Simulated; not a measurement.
How long does CCSD(T) take for C2H10N3Y?

C2H10N3Y has 16 atoms, and is taken here as neutral and with spin multiplicity 1. A run at the CCSD(T)/def2-SVP level (151 basis functions) needed 1.7 min, on 2 threads of an Arm Neoverse V2. Every run below took under five minutes.

Neighbour distances include: Y–N 2.15 to 2.38 Å, Y–C 2.39 Å, N–N 1.42 Å, C–N 1.43 Å. Single points, computed with an electronic-structure code. Settings: core potential. Hardware for each run: 2 threads of an Arm Neoverse V2.

Method   Basis                       Energy (hartree)  Correlation energy (hartree)  Wall time  Notes
MP2      def2-TZVPP (351 functions)  −284.19635        −1.27329                      17 s       5 frozen orbitals
CCSD(T)  def2-SVP (151 functions)    −283.72141        −1.09116                      1.7 min    5 frozen orbitals

No cost ratio is given, since the runs differ in settings.

The CCSD(T)/def2-SVP run was launched with:
    dft run input.yaml --threads 2 --pin off --max-ram 6090MiB --events-out events.jsonl --progress --plain --runs-dir runs

Times are wall-clock times, each measured once on a host shared with other jobs, which makes it rough. The times of the program are those of a development build of December 2026. Unless noted, its times include a search for a lower state from other starts. Results belong to these settings; their convergence is not shown here.
